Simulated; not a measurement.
# CH3BClN at 2 levels of theory: results, times and hardware

CH3BClN (SMILES NC=BCl) has 7 atoms, and is taken here as neutral and with spin multiplicity 1. A geometry optimisation at the r²SCAN-D4/def2-TZVP level (148 basis functions) took 37 s, on 1 thread of an Intel Xeon 6975P-C (Granite Rapids). Every run below took under a minute.

Neighbour distances at the start include: B–Cl 1.71 Å, C–N 1.42 Å, B–C 1.41 Å, N–H 1.02 to 1.03 Å. Geometry optimisation, run with an electronic-structure code. Settings: def2-TZVP (148 functions). r²SCAN-D4 took 37 s on 1 thread of an Intel Xeon 6975P-C (Granite Rapids). Result: energy −579.62907 hartree, dipole 1.14 D.

Neighbour distances at the start include: B–Cl 1.65 Å, C–N 1.43 Å, B–C 1.40 Å, N–H 1.01 Å. Geometry optimisation, computed with an electronic-structure code. Settings: def2-SVP (75 functions). HF took 15 s on 1 thread of an Intel Xeon Platinum 8259CL (Cascade Lake). Result: energy −577.96981 hartree, dipole 1.26 D.

The r²SCAN-D4/def2-TZVP run was launched with `dft run input.yaml --threads 1 --pin off --max-ram 2560MiB --backend cpu --events-out ev --progress --plain --runs-dir out`.

Each time is the wall time of a single run on a host shared with other jobs, which makes it rough. The times of the program are those of a development build of December 2026. Unless noted, its times include a search for a lower state from other starts. The results hold for the settings shown, and need not be converged.
